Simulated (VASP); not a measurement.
# How long does HSE06 take for Ni3SnN?

The system is a crystal of composition Ni3SnN. A run at the HSE06 level (5 atoms, 3×3×3 k mesh) finished in 21 min in VASP, with 1 MPI rank on an Intel Xeon.

Cell: 5 atoms, space group Pm-3m, edges of 3.909 Å, angles of 90°, 11.94 Å³ per atom. Single points with populations and fields on a grid, run with VASP 6.6.1. Settings: plane waves to 600 eV with PAW (N, Ni, Sn_d); a 7×7×7 k mesh; spin-polarised.
- LDA: 56 s with 1 MPI rank on an AMD EPYC 9R14 (Zen 4); no gap, pressure −13.4 GPa
- PBE: 96 s with 1 MPI rank on an Intel Xeon Platinum 8259CL (Cascade Lake); no gap, pressure −0.2 GPa

No ratio is drawn from the two times, since the runs differ in hardware and settings.

Another cell: 5 atoms, space group Pm-3m, edges of 3.917 Å, angles of 90°, 12.02 Å³ per atom. Single point with populations, computed with VASP 6.6.1. Settings: plane waves to 520 eV with PAW (N, Ni, Sn_d); a 3×3×3 k mesh; spin-polarised. HSE06 took 21 min with 1 MPI rank on an Intel Xeon. Result: no gap, pressure −8.6 GPa.

The time of HSE06 includes a first step with PBE, which took 16 s.

Each step of the HSE06 run was launched with `mpirun -np 1 vasp_std > vasp.out`.

Times are wall-clock times, each measured once on a shared host, where other jobs can slow it. The 3×3×3 mesh is coarse, and a denser one would cost more. Some runs may not have reached the lowest state. The results hold for the settings shown, and need not be converged.
